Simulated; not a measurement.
# How long does CCSD(T) take for C3H8BNSi?

C3H8BNSi has 14 atoms, and is taken here as neutral and with spin multiplicity 1. A run at the CCSD(T)/def2-TZVPP level (309 basis functions) finished in 7.9 min, on 4 threads of an Intel Xeon Platinum 8375C (Ice Lake). Every run below took under ten minutes.

Neighbour distances include: Si–C 1.85 to 2.06 Å, B–Si 2.28 Å, C–N 1.26 Å, C–C 1.48 to 1.50 Å. Single points, computed with an electronic-structure code. Each run used 4 threads of an Intel Xeon Platinum 8375C (Ice Lake).

| Method | Basis | Energy (hartree) | Correlation energy (hartree) | HOMO–LUMO gap (eV) | Dipole (D) | Wall time | Notes |
| --- | --- | --- | --- | --- | --- | --- | --- |
| PBE-D4 | def2-TZVPP (309 functions) | −487.82258 | – | 3.04 | 1.73 | 2.9 s | also forces |
| r²SCAN-D4 | def2-TZVPP (309 functions) | −488.08355 | – | 3.41 | 1.77 | 5.0 s | also forces |
| PBE0-D4 | def2-TZVPP (309 functions) | −487.86971 | – | 5.19 | – | 3.5 s |  |
| ωB97M-V | def2-TZVPP (309 functions) | −488.11019 | – | 9.38 | 1.71 | 16 s | also forces |
| ωB97X-V | def2-TZVPP (309 functions) | −488.12118 | – | 9.62 | – | 8.5 s |  |
| B2PLYP | def2-TZVPP (309 functions) | −487.92232 | – | – | – | 10 s | 10 frozen orbitals |
| MP2 | def2-QZVPP (595 functions) | −487.32101 | −0.99267 | – | – | 31 s | 10 frozen orbitals |
| CCSD(T) | def2-TZVPP (309 functions) | −487.33859 | −1.02809 | – | – | 7.9 min | 10 frozen orbitals |

On like hardware and at like settings, r²SCAN-D4/def2-TZVPP took about 1.7 times as long as PBE-D4/def2-TZVPP, and ωB97M-V/def2-TZVPP about 5.3 times. No ratio to PBE-D4/def2-TZVPP is drawn for the other higher levels, since the runs differ in settings.

The CCSD(T)/def2-TZVPP run was launched with `dft run in.yaml --threads 4 --pin off --events-out ev --progress --plain --max-ram 10444MiB`.

Times are wall-clock times, each measured once on a shared host, where other jobs can slow it. The program was a development build of December 2026, and later builds may differ in speed. Unless noted, its times include a search for a lower state from other starts. Results belong to these settings; their convergence is not shown here.
